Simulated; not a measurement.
# The cost of calculations on Ta5Si3

The system is a crystal of composition Ta5Si3. A run at the r²SCAN level (16 atoms, 8×8×8 k mesh) took 42 s, on 4 threads of an Intel Xeon Platinum 8488C (Sapphire Rapids). Every run below took under five minutes.

Cell: 16 atoms, space group I4/mcm, edges of 7.515 Å, angles of 128.6°, 128.6° and 75.6°, 15.76 Å³ per atom. Single points with forces, stress, populations and field gradients, run with an electronic-structure code. Settings: an 8×8×8 k mesh. Hardware for each run: 4 threads of an Intel Xeon Platinum 8488C (Sapphire Rapids).
- LDA (plane waves to 420 eV with PAW; no spin polarisation): 26 s; no gap, pressure −6.5 GPa, largest force 0.062 eV/Å
- PBE+SOC (plane waves to 420 eV with fully relativistic PAW; noncollinear spin): 3.1 min; no gap, pressure 3.6 GPa, largest force 0.014 eV/Å
- r²SCAN (plane waves to 500 eV with PAW; no spin polarisation; also fields on a grid): 42 s; no gap, pressure 0.4 GPa, largest force 0.093 eV/Å

No ratio to PBE+SOC is drawn for r²SCAN, since the runs differ in settings.

The r²SCAN run was launched with `dft run input.yaml --threads 4 --pin off --max-ram 8192MiB --backend cpu --events-out ev --progress --plain --runs-dir out`.

Each time is the wall time of a single run on a host shared with other jobs, which makes it rough. The times of the program are those of a development build of December 2026. With spin, its times can include a search for a lower state. The results hold for the settings shown, and need not be converged.
